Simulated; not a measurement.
# What PBE and r²SCAN cost for AsTe

The system is a crystal of composition AsTe. A run at the r²SCAN level (4 atoms, 8×8×8 k mesh) finished in 37 s, on 1 thread of an Arm Neoverse V1. Every run below took under five minutes.

Cell: 4 atoms, space group I4/mmm, edges of 5.258 Å, angles of 110.8°, 110.8° and 106.8°, 27.94 Å³ per atom. Single points with forces and stress, computed with an electronic-structure code. Settings: an 8×8×8 k mesh; no spin polarisation. Hardware for each run: 1 thread of an Arm Neoverse V1.

| Method | Basis | Gap (eV) | Pressure (GPa) | Largest force (eV/Å) | Wall time | Notes |
| --- | --- | --- | --- | --- | --- | --- |
| PBE | PAW, 420 eV | none | 0.0 | 0.001 | 78 s | also bands on a path, DOS, Bader charges, populations and fields on a grid |
| r²SCAN | PAW, 500 eV | none | −1.1 | 0.185 | 37 s |  |

No ratio is drawn from the two times, since the runs differ in settings.

The r²SCAN run was launched with `dft run input.yaml --threads 1 --pin off --max-ram 2560MiB --backend cpu --events-out ev --progress --plain --runs-dir out`.

Times are wall-clock times, each measured once on a host shared with other jobs, which makes it rough. The program was a development build of December 2026, and later builds may differ in speed. The results hold for the settings shown, and need not be converged.
